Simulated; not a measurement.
# How long does r²SCAN take for MgFeO3?

The system is a crystal of composition MgFeO3. A run at the r²SCAN level (10 atoms, 6×6×6 k mesh) needed 62 s, on 1 thread of an AMD EPYC 9R45 (Zen 5). Every run below took under five minutes.

Cell: 10 atoms, space group R3c, edges of 5.244 Å, angles of 56.7°, 9.43 Å³ per atom. Single points with forces, stress and populations, run with an electronic-structure code. Settings: a 6×6×6 k mesh; spin-polarised. Each one ran with 1 thread of an AMD EPYC 9R45 (Zen 5).
- PBE (plane waves to 420 eV with PAW; also bands on a path, DOS, Bader charges and fields on a grid): 2.4 min; no gap, pressure 0.0 GPa, net moment 4.01 μB
- r²SCAN (plane waves to 500 eV with PAW): 62 s; no gap, pressure 5.5 GPa, net moment 7.99 μB

No ratio is drawn from the two times, since the runs differ in settings.

The r²SCAN run was launched with `dft run input.yaml --threads 1 --pin off --max-ram 2560MiB --backend cpu --events-out ev --progress --plain --runs-dir out`.

Each time is the wall time of a single run on a shared host, where other jobs can slow it. The times of the program are those of a development build of December 2026. With spin, its times can include a search for a lower state. Some runs may not have reached the lowest state. The results hold for the settings shown, and need not be converged.
